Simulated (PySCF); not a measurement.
How long does B3LYP take for C11H22O2?

C11H22O2 (SMILES CCC=CCC(C)OCCCOC) has 35 atoms, and is taken here as neutral and with spin multiplicity 1. A run at the B3LYP/def2-SVP level (292 basis functions) took 44 s in PySCF, on 1 thread of an Arm Neoverse V1. Every run below took under five minutes.

Neighbour distances: C–O 1.41 Å, C–C 1.32 to 1.54 Å, C–H 1.08 to 1.11 Å. Single points, run with PySCF 2.14.0 (with in-house routines). Settings: def2-SVP (292 functions); density fitting. Each one ran with 1 thread of an Arm Neoverse V1.

Method  Energy (hartree)  HOMO–LUMO gap (eV)  Dipole (D)  Wall time
BLYP    −582.07640        5.21                0.07        88 s
B3LYP   −582.39765        7.10                0.09        44 s

At the same numerical settings on the same kind of machine, B3LYP took about 0.50 times as long as BLYP. A ratio under one can come from fewer iterations or a quieter host.

Times are wall-clock times, each measured once on a host shared with other jobs, which makes it rough. Results belong to these settings; their convergence is not shown here.
